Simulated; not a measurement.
# The cost of calculations on Na13Ag3Cl16

The system is a periodic cell of composition Na13Ag3Cl16. A run at the HSE06 level (64 atoms, 1×1×1 k mesh) finished in 16 s, on one NVIDIA GB200 GPU and 8 threads of an Arm Neoverse V2.

Cell: 64 atoms, space group P1, edges of 11.133 Å, angles of 90°, 21.56 Å³ per atom. Single point with forces, populations and analysis of states, run with an electronic-structure code. Settings: plane waves to 420 eV with PAW; a 1×1×1 k mesh; no spin polarisation. HSE06 took 16 s on one NVIDIA GB200 GPU and 8 threads of an Arm Neoverse V2. Result: gap 4.32 eV, largest force 0.288 eV/Å.

Starting cell: 64 atoms, space group P1, edges of 11.142 Å, angles of 90°, 21.61 Å³ per atom. Relaxation of the atoms and part of the cell, run with an electronic-structure code. Further output: populations. Settings: plane waves to 420 eV with PAW; a 1×1×1 shifted k mesh; no spin polarisation; symmetry off. PBEsol took 3.7 s on one NVIDIA GB200 GPU and 8 threads of an Arm Neoverse V2. Result: relaxed volume 21.56 Å³/atom, gap 3.26 eV.

The HSE06 run was launched with `dft run in.yaml --threads 8 --pin off --max-ram 118750MiB --runs-dir r --events-out ev --progress --plain --backend cuda --devices 0, --max-vram 170GiB`.

Each time is the wall time of a single run on a host shared with other jobs, which makes it rough. Other jobs may have used the GPU too. The program was a development build of December 2026, and later builds may differ in speed. Gaps are read on the k mesh, which can miss the band edges. Results belong to these settings; their convergence is not shown here.
